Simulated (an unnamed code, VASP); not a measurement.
# Si64F: results and run times by method

The system is a supercell of composition Si64F. A run at the r²SCAN level (65 atoms, 1×1×1 shifted k mesh) needed 26 s in the unnamed code, on one NVIDIA H100 GPU and 2 threads of an AMD EPYC 7R13 (Zen 3).

Cell: 65 atoms, edges of 10.866 Å, angles of 90°, 19.74 Å³ per atom. Single point with forces, populations and analysis of states, run with the unnamed code. Settings: plane waves to 500 eV with PAW; a 1×1×1 shifted k mesh; spin-polarised; symmetry off. r²SCAN took 26 s on one NVIDIA H100 GPU and 2 threads of an AMD EPYC 7R13 (Zen 3). Result: gap 0.08 eV, largest force 0.144 eV/Å, net moment 0.96 μB.

Another structure of this composition: 65 atoms, edges of 10.161, 10.690 and 14.247 Å, angles of 108.3°, 92.9° and 109.8°, 20.93 Å³ per atom. Single point with forces, stress and populations, run with VASP 6.6.1. Settings: plane waves to 520 eV with PAW (F, Si); a 1×1×1 k mesh; spin-polarised; PBE on one NVIDIA H100 GPU and 1 MPI rank on an AMD EPYC 7R13 (Zen 3). Result: pressure 1.9 GPa, largest force 0.074 eV/Å, net moment 0.98 μB.

The r²SCAN run was launched with `dft run in.yaml --threads 2 --pin off --max-ram 20900MiB --runs-dir r --events-out ev --progress --plain --backend cuda --devices 0, --max-vram 18GiB`.

Each time is the wall time of a single run on a host shared with other jobs, which makes it rough. Other jobs may have used the GPU too. The times of the unnamed code are those of a development build of December 2026. With spin, its times can include a search for a lower state. Gaps lie between the cell's highest filled and lowest empty level on the k mesh. The results hold for the settings shown, and need not be converged.
